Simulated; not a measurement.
C4H10AlF: results and run times by method

C4H10AlF (SMILES CCC[CH2][AlH][F]) has 16 atoms, and is taken here as neutral and with spin multiplicity 1. A run at the CCSD(T)/def2-SVP level (138 basis functions) finished in 38 s, on 2 threads of an Arm Neoverse V2. Every run below took under a minute.

Neighbour distances include: Al–F 1.67 Å, Al–C 1.95 Å, C–C 1.52 to 1.53 Å, Al–H 1.58 Å. Single points, computed with an electronic-structure code. Each run used 2 threads of an Arm Neoverse V2.

Method   Basis                       Energy (hartree)  Correlation energy (hartree)  Wall time  Notes
MP2      def2-TZVPP (337 functions)  −499.87602        −1.03689                      14 s       10 frozen orbitals
CCSD(T)  def2-SVP (138 functions)    −499.37651        −0.91965                      38 s       10 frozen orbitals

No cost ratio is given, since the runs differ in settings.

Another geometry was used too. Neighbour distances include: Al–F 1.65 Å, Al–C 2.00 Å, C–C 1.52 to 1.53 Å, Al–H 1.53 Å. Single point, computed with an electronic-structure code. Settings: def2-SVP (138 functions); no search from other starts. r²SCAN-D4 took 2.9 s on 2 threads of an Arm Neoverse V2. Result: energy −500.34521 hartree, HOMO–LUMO gap 5.65 eV.

The CCSD(T)/def2-SVP run was launched with:
    dft run input.yaml --threads 2 --pin off --max-ram 6090MiB --events-out events.jsonl --progress --plain --runs-dir runs

Times are wall-clock times, each measured once on a shared host, where other jobs can slow it. The program was a development build of December 2026, and later builds may differ in speed. Unless noted, its times include a search for a lower state from other starts. The results hold for the settings shown, and need not be converged.
